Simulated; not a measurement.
# RuNO3 at 3 levels of theory: results, times and hardware

RuNO3 has 5 atoms, and is taken here with a charge of −1 and with spin multiplicity 3, which need not be its ground state. A run at the PBE0-D4/def2-TZVPD level (197 basis functions) took 14 s, on 4 threads of an Arm Neoverse V2. Every run below took under a minute.

Neighbour distances: Ru–O 1.75 Å, Ru–N 1.67 Å. Single points, run with an electronic-structure code. Settings: def2-TZVPD (197 functions); unrestricted; no search from other starts; core potential. Hardware for each run: 4 threads of an Arm Neoverse V2.
- PBE-D4 (started from an earlier run): 7.5 s; energy −375.22185 hartree
- r²SCAN-D4 (started from an earlier run): 52 s; energy −375.36121 hartree
- PBE0-D4: 14 s; energy −375.08496 hartree

No ratio to PBE-D4 is drawn for r²SCAN-D4 or PBE0-D4, because of different settings or a start from an earlier run. The highest filled level lies above zero in at least one run, where the extra charge is then held only by the finite basis.

The PBE0-D4 run was launched with `dft run in.yaml --threads 4 --pin off --events-out ev --progress --plain --max-ram 3916MiB`.

Times are wall-clock times, each measured once on a host shared with other jobs, which makes it rough. The program was a development build of December 2026, and later builds may differ in speed. Results belong to these settings; their convergence is not shown here.
